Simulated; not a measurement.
# C10H14F2MnO4 at 6 levels of theory: results, times and hardware

C10H14F2MnO4 has 31 atoms, and is taken here with a charge of −1 and with spin multiplicity 1. A run at the PBE-QIDH/def2-TZVP level (625 basis functions) finished in 6.0 s, on one NVIDIA H100 GPU and 2 threads of an AMD EPYC 7R13 (Zen 3), building on an earlier run. Every run below took under ten seconds.

Neighbour distances include: Mn–F 1.78 Å, Mn–O 1.92 to 1.95 Å, C–O 1.28 Å, C–C 1.41 to 1.52 Å. Single points, computed with an electronic-structure code. Settings: def2-TZVP (625 functions); no search from other starts; density fitting; started from an earlier run. Each one ran with one NVIDIA H100 GPU and 2 threads of an AMD EPYC 7R13 (Zen 3).
- BLYP-D4: 4.2 s; energy −2041.55292 hartree
- PBE-D4: 3.8 s; energy −2040.44772 hartree
- r²SCAN-D4: 4.1 s; energy −2041.18140 hartree, HOMO–LUMO gap 0.29 eV
- HF: 2.9 s; energy −2035.35781 hartree, HOMO–LUMO gap 11.44 eV
- PBE0-D4: 4.2 s; energy −2040.43023 hartree, HOMO–LUMO gap 3.69 eV
- PBE-QIDH (21 frozen orbitals): 6.0 s; energy −2040.07740 hartree

No ratio to PBE-D4 is drawn for r²SCAN-D4, PBE0-D4 or PBE-QIDH, because of a start from an earlier run. The highest filled level lies above zero in at least one run, where the extra charge is then held only by the finite basis.

The PBE-QIDH run was launched with `dft run in.yaml --threads 2 --pin off --events-out ev --progress --plain --max-ram 22528MiB --backend cuda --devices 0, --max-vram 18GiB`.

Times are wall-clock times, each measured once on a shared host, where other jobs can slow it. Other jobs may have used the GPU too. The times of the program are those of a development build of December 2026. Results belong to these settings; their convergence is not shown here.
